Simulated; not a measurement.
# Timings for InGa3As4: PBE, HSE06 and more

The system is a crystal of composition InGa3As4. A run at the HSE06 level (8 atoms, 4×4×4 k mesh) took 97 s, on one NVIDIA H100 GPU and 2 threads of an AMD EPYC 7R13 (Zen 3). Every run below took under five minutes.

Cell: 8 atoms, space group I-42m, edges of 7.070 Å, angles of 131.7°, 131.7° and 70.6°, 24.09 Å³ per atom. Single points with forces, stress and bands on a path, computed with an electronic-structure code. Settings: no spin polarisation.
- PBE (plane waves to 420 eV with PAW; 6×6×6 mesh): 32 s on 2 threads of an AMD EPYC 7R13 (Zen 3); gap 0.16 eV, pressure 2.5 GPa, largest force 0.010 eV/Å
- r²SCAN (plane waves to 500 eV with PAW; 6×6×6 mesh; also fields on a grid): 33 s on 2 threads of an AMD EPYC 7R13 (Zen 3); gap 0.63 eV, pressure 0.0 GPa, largest force 0.003 eV/Å
- HSE06 (plane waves to 420 eV with PAW; 4×4×4 mesh): 97 s on one NVIDIA H100 GPU and 2 threads of an AMD EPYC 7R13 (Zen 3); gap 0.99 eV, pressure 0.4 GPa, largest force 0.049 eV/Å
- PBE0 (plane waves to 420 eV with PAW; 4×4×4 mesh): 3.1 min on one NVIDIA H100 GPU and 2 threads of an AMD EPYC 7R13 (Zen 3); gap 1.55 eV, pressure 0.1 GPa, largest force 0.052 eV/Å

No ratio to PBE is drawn for r²SCAN, HSE06 or PBE0, since the runs differ in hardware or settings.

Starting cell: 8 atoms, space group I-42m, edges of 7.168 Å, angles of 131.8°, 131.8° and 70.6°, 25.10 Å³ per atom. Relaxation of cell and atoms, computed with an electronic-structure code. Settings: plane waves to 500 eV with PAW; a 6×6×6 k mesh; no spin polarisation. r²SCAN took 1.7 min on 2 threads of an AMD EPYC 7R13 (Zen 3). Result: relaxed volume 24.09 Å³/atom, gap 0.63 eV.

The r²SCAN (relaxation) run was launched with `dft run input.yaml --threads 2 --pin off --max-ram 20275MiB --backend cpu --events-out ev --progress --plain --runs-dir out`.

Each time is the wall time of a single run on a host shared with other jobs, which makes it rough. Other jobs may have used the GPU too. The program was a development build of December 2026, and later builds may differ in speed. Gaps are read on the k mesh, which can miss the band edges. Results belong to these settings; their convergence is not shown here.
